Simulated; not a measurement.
# How long does CCSD(T) take for CH2BrClSi?

CH2BrClSi (SMILES C=[Si](Cl)Br) has 6 atoms, and is taken here as neutral and with spin multiplicity 1. A run at the CCSD(T)/def2-TZVP level (165 basis functions) finished in 14 s, on 2 threads of an Intel Xeon 6975P-C (Granite Rapids).

Neighbour distances: Si–Br 2.19 Å, Si–Cl 2.04 Å, Si–C 1.69 Å, C–H 1.09 Å. Single points, run with an electronic-structure code. Hardware for each run: 2 threads of an Intel Xeon 6975P-C (Granite Rapids).
- PBE0 (def2-TZVPD, 201 functions; also forces): 4.5 s; energy −3362.62177 hartree, HOMO–LUMO gap 5.22 eV, dipole 0.27 D
- CCSD(T) (def2-TZVP, 165 functions; 20 frozen orbitals): 14 s; energy −3360.75637 hartree, correlation energy −0.79949 hartree

No cost ratio is given, since the runs differ in settings.

Another geometry was used too. Neighbour distances: Si–Br 2.22 Å, Si–Cl 2.00 Å, Si–C 1.75 Å, C–H 1.07 Å. Single point, computed with an electronic-structure code. Settings: def2-SVP (92 functions); no search from other starts. r²SCAN-D4 took 0.82 s on 2 threads of an Intel Xeon 6975P-C (Granite Rapids). Result: energy −3362.53133 hartree, HOMO–LUMO gap 3.90 eV.

The CCSD(T)/def2-TZVP run was launched with `dft run input.yaml --threads 2 --pin off --max-ram 4350MiB --events-out events.jsonl --progress --plain --runs-dir runs`.

Times are wall-clock times, each measured once on a host shared with other jobs, which makes it rough. The program was a development build of December 2026, and later builds may differ in speed. Unless noted, its times include a search for a lower state from other starts. Results belong to these settings; their convergence is not shown here.
